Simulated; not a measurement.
# The cost of calculations on CmAs

The system is a crystal of composition CmAs. A run at the LC-ωPBE level (2 atoms, 6×6×6 k mesh) finished in 5.5 min, on 4 threads of an Arm Neoverse N1, building on an earlier run. Every run below took under ten minutes.

Cell: 2 atoms, space group Fm-3m, edges of 4.215 Å, angles of 60.1°, 26.54 Å³ per atom. Single points with forces, stress, populations and fields on a grid, run with an electronic-structure code. Settings: plane waves to 420 eV with PAW; a 6×6×6 k mesh; spin-polarised. Each one ran with 4 threads of an Arm Neoverse N1.
- PBE: 4.2 s; no gap, pressure −1.2 GPa, net moment 6.98 μB
- HF (started from an earlier run; also DOS): 5.0 min; gap 2.45 eV, pressure 11.0 GPa, net moment 7.00 μB
- LC-ωPBE (started from an earlier run; also DOS): 5.5 min; no gap, pressure −1.5 GPa, net moment 7.00 μB

No ratio to PBE is drawn for LC-ωPBE, since the runs differ in settings.

The LC-ωPBE run was launched with `dft run input.yaml --threads 4 --pin off --max-ram 6144MiB --backend cpu --events-out ev --progress --plain --runs-dir out`.

Times are wall-clock times, each measured once on a shared host, where other jobs can slow it. The times of the program are those of a development build of December 2026. With spin, its times can include a search for a lower state. Gaps are read on the k mesh, which can miss the band edges. Some runs may not have reached the lowest state. The results hold for the settings shown, and need not be converged.
